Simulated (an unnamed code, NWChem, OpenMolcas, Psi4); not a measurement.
What PBE and CCSD(T) cost for CH3Cl2Si

CH3Cl2Si (SMILES [CH2][SiH](Cl)Cl) has 7 atoms, and is taken here as neutral and with spin multiplicity 2. A run at the CCSD(T)/def2-SVP level (83 basis functions) finished in 13 s in the unnamed code, on 1 thread of an Intel Xeon Platinum 8375C (Ice Lake).

Neighbour distances: Si–Cl 2.08 Å, Si–C 1.84 Å, Si–H 1.48 Å, C–H 1.10 Å. Single points, computed with the unnamed code. Settings: def2-SVP (83 functions); unrestricted. Each run used 1 thread of an Intel Xeon Platinum 8375C (Ice Lake).

Method   Energy (hartree)  Correlation energy (hartree)  Wall time  Notes
PBE      −1248.84833       –                             2.6 s
SVWN5    −1244.92289       –                             1.5 s
r²SCAN   −1249.33563       –                             6.6 s
HF       −1247.20691       –                             1.2 s
B3LYP    −1249.48262       –                             3.6 s
PBE0-D4  −1248.97205       –                             3.6 s
ωB97M-V  −1249.35175       –                             14 s
B2PLYP   −1248.96510       –                             3.9 s      16 frozen orbitals
MP2      −1247.67544       −0.46853                      1.6 s      16 frozen orbitals
RPA@PBE  −1247.97162       −0.80084                      5.4 s      16 frozen orbitals
CCSD(T)  −1247.73844       −0.53153                      13 s       16 frozen orbitals

No ratio to PBE is drawn for the higher levels, because of different settings or searches for a lower state. MP2 gives 88 % of the correlation energy of CCSD(T).

Another geometry was used too. Neighbour distances: Si–Cl 2.05 Å, Si–C 1.82 Å, Si–H 1.48 Å, C–H 1.08 to 1.09 Å. Single points, computed with Psi4 1.11. Settings: 6-31G* (74 functions); unrestricted. Each run used 1 thread of an Intel Xeon Platinum 8259CL (Cascade Lake).

Method   Energy (hartree)  Correlation energy (hartree)  Dipole (D)  Notes
PBE      −1249.19559       –                             2.28
r²SCAN   −1249.68116       –                             2.41        also forces
HF       −1247.55963       –                             2.66        also forces
PBE0     −1249.31538       –                             2.45        also forces
B2PLYP   −1249.30577       –                             –           16 frozen orbitals; density fitting for correlation
MP2      −1247.99126       −0.43163                      –           16 frozen orbitals
MP3      −1248.03537       −0.47574                      –           16 frozen orbitals
CCSD(T)  −1248.05303       −0.49340                      –           16 frozen orbitals

MP2 gives 87 % of the correlation energy of CCSD(T).

The geometry is the same as just above. Single points, run with OpenMolcas 26.06. Settings: 6-31G* (74 functions). Each run used 1 thread of an Arm Neoverse N1.

Method   Energy (hartree)  Dipole (D)  Notes
PBE      −1249.19559       2.28        unrestricted; also forces
r²SCAN   −1249.68134       2.41        unrestricted
HF       −1247.55963       2.66        unrestricted; also forces
B3LYP    −1249.83266       2.38        unrestricted; also forces
CCSD(T)  −1248.05300       –           16 frozen orbitals; restricted open-shell

At the same numerical settings on the same kind of machine, B3LYP took about as long as PBE. No ratio to PBE is drawn for r²SCAN or CCSD(T), since the runs differ in settings.

The geometry is the same as just above. Single points with forces, computed with NWChem 7.3.0. Settings: 6-31G* (74 functions); unrestricted. Hardware for each run: 1 thread of an Intel Xeon at 2.3 GHz.

Method  Energy (hartree)  Correlation energy (hartree)  Dipole (D)  Notes
SVWN5   −1245.26587       –                             2.30
HF      −1247.55963       –                             2.66
B3LYP   −1249.83266       –                             2.38
MP2     −1247.99126       −0.43163                      –           16 frozen orbitals

The CCSD(T)/def2-SVP run was launched with:
    dft run molecule.yaml --threads 1 --pin off --max-ram 3480MiB --events-out events.jsonl --progress --plain --runs-dir runs

Times are wall-clock times, each measured once on a host shared with other jobs, which makes it rough. The unnamed code was a development build of December 2026, and later builds may differ in speed. Unless noted, its times include a search for a lower state from other starts. The results hold for the settings shown, and need not be converged.
